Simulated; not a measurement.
# In30SnO48: results and run times by method

The system is a supercell of composition In30SnO48 with a charge of −2 per cell. A run at the HSE06 level (79 atoms, 1×1×1 k mesh) finished in 2.3 min, on 8 threads of an Intel Xeon Platinum 8259CL (Cascade Lake). Every run below took under five minutes.

Cell: 79 atoms, edges of 10.289 Å, angles of 90°, 13.79 Å³ per atom. Single points with forces, computed with an electronic-structure code. Settings: no spin polarisation.
- PBE (plane waves to 420 eV with PAW (an earlier set); 1×1×1 shifted mesh): 1.8 s on one NVIDIA H100 GPU and 4 threads of an AMD EPYC 7R13 (Zen 3); gap 1.69 eV, largest force 0.055 eV/Å
- r²SCAN (plane waves to 500 eV with PAW (an earlier set); 1×1×1 mesh): 2.0 s on one NVIDIA H100 GPU and 4 threads of an AMD EPYC 7R13 (Zen 3); gap 1.13 eV, largest force 0.299 eV/Å
- HSE06 (plane waves to 420 eV with PAW (an earlier set); 1×1×1 mesh): 2.3 min on 8 threads of an Intel Xeon Platinum 8259CL (Cascade Lake); gap 2.13 eV, largest force 0.478 eV/Å
- HSE06 (plane waves to 420 eV with PAW (an earlier set); 1×1×1 mesh): 11 s on one NVIDIA H100 GPU and 4 threads of an AMD EPYC 7R13 (Zen 3); gap 2.13 eV, largest force 0.478 eV/Å

No ratio to PBE is drawn for r²SCAN, HSE06 (CPU) or HSE06 (GPU), since the runs differ in hardware or settings.

The HSE06 (CPU) run was launched with `dft run input.yaml --threads 8 --pin off --max-ram 19783MiB --backend cpu --events-out ev --progress --plain --runs-dir out`.

Each time is the wall time of a single run on a shared host, where other jobs can slow it. Other jobs may have used the GPU too. The program was a development build of December 2026, and later builds may differ in speed. Gaps lie between the cell's highest filled and lowest empty level on the k mesh. Results belong to these settings; their convergence is not shown here.
